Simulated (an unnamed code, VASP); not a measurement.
# How long does r²SCAN take for AuHgCl3?

The system is a crystal of composition AuHgCl3. A relaxation of cell and atoms at the r²SCAN+rVV10 level (5 atoms, 6×6×6 k mesh) needed 2.5 min in the unnamed code, on 2 threads of an AMD EPYC 7R13 (Zen 3).

Starting cell: 5 atoms, space group R3m, edges of 8.778 Å, angles of 27.1°, 24.80 Å³ per atom. Relaxation of cell and atoms, run with the unnamed code. Settings: plane waves to 500 eV with PAW; a 6×6×6 k mesh; no spin polarisation. r²SCAN+rVV10 took 2.5 min on 2 threads of an AMD EPYC 7R13 (Zen 3). Result: relaxed volume 23.98 Å³/atom, no gap.

The cell is the same as at the start above. Single point with forces, stress and fields on a grid, computed with VASP 6.6.1. Settings: plane waves to 500 eV with PAW (Au, Cl, Hg); a 6×6×6 k mesh; no spin polarisation; PBEsol with 1 MPI rank on an AMD EPYC (Zen 5). Result: no gap, pressure 0.1 GPa, largest force 0.035 eV/Å.

The r²SCAN+rVV10 run was launched with `dft run input.yaml --threads 2 --pin off --max-ram 29491MiB --backend cpu --events-out ev --progress --plain --runs-dir out`.

Each time is the wall time of a single run on a host shared with other jobs, which makes it rough. The unnamed code was a development build of December 2026, and later builds may differ in speed. The results hold for the settings shown, and need not be converged.
